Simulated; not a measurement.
# C2OS at 2 levels of theory: results, times and hardware

C2OS (SMILES o1c2sc1=2) has 4 atoms, and is taken here as neutral and with spin multiplicity 1. A run at the r²SCAN-D4/def2-SVP level (60 basis functions) needed 1.5 s, on 1 thread of an Arm Neoverse V1.

Neighbour distances: C–S 1.74 Å, C–O 1.33 Å, C–C 1.78 Å. Single points, computed with an electronic-structure code. Each one ran with 1 thread of an Arm Neoverse V1.

| Method | Basis | Energy (hartree) | HOMO–LUMO gap (eV) | Wall time | Notes |
| --- | --- | --- | --- | --- | --- |
| r²SCAN-D4 | def2-SVP (60 functions) | −549.03805 | 2.31 | 1.5 s | no search from other starts |
| HF | STO-3G (24 functions) | −541.57744 | – | 0.12 s |  |

No cost ratio is given, since the runs differ in settings.

The r²SCAN-D4/def2-SVP run was launched with `dft run input.yaml --threads 1 --pin off --max-ram 2610MiB --events-out events.jsonl --progress --plain --runs-dir runs`.

Times are wall-clock times, each measured once on a host shared with other jobs, which makes it rough. The program was a development build of December 2026, and later builds may differ in speed. Unless noted, its times include a search for a lower state from other starts. Results belong to these settings; their convergence is not shown here.
